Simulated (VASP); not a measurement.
# Ge: results and run times by method

The system is a periodic cell of composition Ge with a charge of +0.013585 per cell. A run at the r²SCAN level (2 atoms, 24×24×24 k mesh) finished in 35 min in VASP, with 1 MPI rank on an Intel Xeon.

Cell: 2 atoms, edges of 4.001 Å, angles of 60°, 22.64 Å³ per atom. Single points with forces and stress, run with VASP 6.6.1. Settings: a 24×24×24 k mesh; no spin polarisation.

| Method | Basis | Gap (eV) | Largest force (eV/Å) | Wall time | Hardware | Notes |
| --- | --- | --- | --- | --- | --- | --- |
| LDA | PAW (Ge_d), 500 eV | none | 0.205 | 13 min | 1 MPI rank, Intel Xeon |  |
| PBEsol | PAW (Ge_d), 500 eV | – | 0.208 | 16 min | 1 MPI rank, AMD EPYC (Zen 5) | also fields on a grid |
| r²SCAN | PAW (Ge_d), 550 eV | – | 0.217 | 35 min | 1 MPI rank, Intel Xeon |  |

No ratio to LDA is drawn for r²SCAN, since the runs differ in settings. The time of r²SCAN includes a first step with PBE, which took 9.3 min.

Each step of the r²SCAN run was launched with `mpirun -np 1 vasp_std > vasp.out`.

Each time is the wall time of a single run on a shared host, where other jobs can slow it. Results belong to these settings; their convergence is not shown here.
